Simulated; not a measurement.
# YPt: results and run times by method

The system is a crystal of composition YPt. A relaxation of cell and atoms at the r²SCAN level (4 atoms, 12×12×8 k mesh) took 38 s, on 1 thread of an AMD EPYC 9R45 (Zen 5). Every run below took under a minute.

Starting cell: 4 atoms, space group P6_3/mmc, edges of 4.398, 4.398 and 5.618 Å, angles of 90°, 90° and 120°, 23.52 Å³ per atom. Relaxation of cell and atoms, computed with an electronic-structure code. Settings: plane waves to 500 eV with PAW; a 12×12×8 k mesh; no spin polarisation. r²SCAN took 38 s on 1 thread of an AMD EPYC 9R45 (Zen 5). Result: relaxed volume 23.49 Å³/atom, no gap.

Starting cell: 4 atoms, space group P6_3/mmc, edges of 3.918, 3.918 and 7.263 Å, angles of 90°, 90° and 120°, 24.14 Å³ per atom. Relaxation of cell and atoms, run with an electronic-structure code. Settings: plane waves to 420 eV with PAW; a 12×12×6 k mesh; no spin polarisation. PBE took 38 s on 1 thread of an Arm Neoverse V2. Result: relaxed volume 24.17 Å³/atom, no gap.

The r²SCAN run was launched with `dft run input.yaml --threads 1 --pin off --max-ram 2560MiB --backend cpu --events-out ev --progress --plain --runs-dir out`.

Times are wall-clock times, each measured once on a host shared with other jobs, which makes it rough. The program was a development build of December 2026, and later builds may differ in speed. Results belong to these settings; their convergence is not shown here.
